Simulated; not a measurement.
# How long does CCSD(T) take for C2H4AlN?

C2H4AlN (SMILES [CH3][AlH][C]#N) has 8 atoms, and is taken here as neutral and with spin multiplicity 1. A run at the CCSD(T)/def2-QZVPP level (361 basis functions) finished in 7.0 s, on one NVIDIA H100 GPU and 2 threads of an AMD EPYC 7R13 (Zen 3). Every run below took under ten seconds.

Neighbour distances: Al–C 1.94 Å, C–N 1.15 Å, Al–H 1.58 Å, C–H 1.09 to 1.10 Å. Single points, run with an electronic-structure code.

| Method | Basis | Energy (hartree) | Correlation energy (hartree) | HOMO–LUMO gap (eV) | Dipole (D) | Wall time | Hardware | Notes |
| --- | --- | --- | --- | --- | --- | --- | --- | --- |
| LDA | def2-TZVPP (191 functions) | −373.60516 | – | 4.42 | – | 1.3 s | 2 threads, AMD EPYC 7R13 (Zen 3) |  |
| revPBE-D4 | def2-TZVPP (191 functions) | −375.77870 | – | 4.64 | – | 2.1 s | 2 threads, AMD EPYC 7R13 (Zen 3) |  |
| B97M-V | def2-TZVPP (191 functions) | −375.79486 | – | 5.05 | – | 6.5 s | 2 threads, AMD EPYC 7R13 (Zen 3) |  |
| r²SCAN-D4 | def2-TZVPP (191 functions) | −375.74846 | – | 5.13 | 3.92 | 4.2 s | 2 threads, AMD EPYC 7R13 (Zen 3) | also forces |
| HSE06-D4 | def2-TZVPP (191 functions) | −375.56462 | – | 5.89 | – | 3.1 s | 2 threads, AMD EPYC 7R13 (Zen 3) |  |
| PBE0-D4 | def2-TZVPP (191 functions) | −375.57841 | – | 6.66 | – | 2.5 s | 2 threads, AMD EPYC 7R13 (Zen 3) |  |
| r²SCAN0-D4 | def2-TZVPP (191 functions) | −375.72513 | – | 7.01 | – | 4.2 s | 2 threads, AMD EPYC 7R13 (Zen 3) |  |
| B2PLYP | def2-TZVPP (191 functions) | −375.63285 | – | – | – | 4.4 s | 2 threads, AMD EPYC 7R13 (Zen 3) | 8 frozen orbitals |
| RPA@PBE | def2-TZVPP (191 functions) | −375.43537 | −0.97152 | – | – | 3.5 s | 2 threads, AMD EPYC 7R13 (Zen 3) | 8 frozen orbitals |
| CCSD(T) | def2-TZVPP (191 functions) | −375.14525 | −0.64190 | – | – | 3.4 s | 1 × NVIDIA H100 + 2 threads, AMD EPYC 7R13 (Zen 3) | 8 frozen orbitals |
| CCSD(T) | def2-QZVPP (361 functions) | −375.19219 | −0.67618 | – | – | 7.0 s | 1 × NVIDIA H100 + 2 threads, AMD EPYC 7R13 (Zen 3) | 8 frozen orbitals |

No ratio to LDA/def2-TZVPP is drawn for the higher levels, because of different hardware or settings or possibly different loads on the hosts.

The CCSD(T)/def2-QZVPP run was launched with `dft run in.yaml --threads 2 --pin off --events-out ev --progress --plain --max-ram 22528MiB --backend cuda --devices 0, --max-vram 18GiB`.

Each time is the wall time of a single run on a host shared with other jobs, which makes it rough. Other jobs may have used the GPU too. The times of the program are those of a development build of December 2026. Unless noted, its times include a search for a lower state from other starts. The results hold for the settings shown, and need not be converged.
